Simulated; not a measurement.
# The cost of calculations on RuSO3

RuSO3 has 5 atoms, and is taken here as neutral and with spin multiplicity 1. A run at the CCSD(T)/def2-TZVPP level (191 basis functions) needed 91 s, on 4 threads of an Arm Neoverse V2, building on an earlier run. Every run below took under five minutes.

Neighbour distances: Ru–S 2.10 Å, Ru–O 1.68 Å. Single points, run with an electronic-structure code. Settings: no search from other starts; core potential; started from an earlier run. Each run used 4 threads of an Arm Neoverse V2.

| Method | Basis | Energy (hartree) | Correlation energy (hartree) | HOMO–LUMO gap (eV) | Wall time | Notes |
| --- | --- | --- | --- | --- | --- | --- |
| LDA | def2-TZVP (170 functions) | −715.82941 | – | 2.14 | 0.75 s |  |
| PBE-D4 | def2-TZVP (170 functions) | −718.56991 | – | 2.13 | 1.5 s |  |
| B97M-V | def2-TZVP (170 functions) | −718.70049 | – | 2.31 | 5.5 s |  |
| r²SCAN-D4 | def2-TZVP (170 functions) | −718.81292 | – | 2.28 | 3.3 s |  |
| HF | def2-TZVP (170 functions) | −716.01974 | – | 8.94 | 2.9 s |  |
| BHLYP-D4 | def2-TZVP (170 functions) | −718.49763 | – | 5.35 | 2.5 s |  |
| r²SCANh-D4 | def2-TZVP (170 functions) | −718.73540 | – | 2.90 | 4.1 s |  |
| ωB97M-V | def2-TZVP (170 functions) | −718.62257 | – | 7.65 | 7.0 s |  |
| PBE-QIDH | def2-TZVP (170 functions) | −718.25160 | – | – | 3.7 s | 8 frozen orbitals |
| MP2 | def2-TZVP (170 functions) | −717.83372 | −1.81397 | – | 5.5 s | 8 frozen orbitals |
| RPA@PBE | def2-TZVP (170 functions) | −718.18949 | −2.25138 | – | 3.4 s | 8 frozen orbitals |
| CCSD(T) | def2-TZVPP (191 functions) | −717.82806 | −1.79414 | – | 91 s | 8 frozen orbitals |

No ratio to PBE-D4/def2-TZVP is drawn for the higher levels, because of different settings or a start from an earlier run.

The CCSD(T)/def2-TZVPP run was launched with `dft run in.yaml --threads 4 --pin off --events-out ev --progress --plain --max-ram 3916MiB`.

Times are wall-clock times, each measured once on a host shared with other jobs, which makes it rough. The program was a development build of December 2026, and later builds may differ in speed. The results hold for the settings shown, and need not be converged.
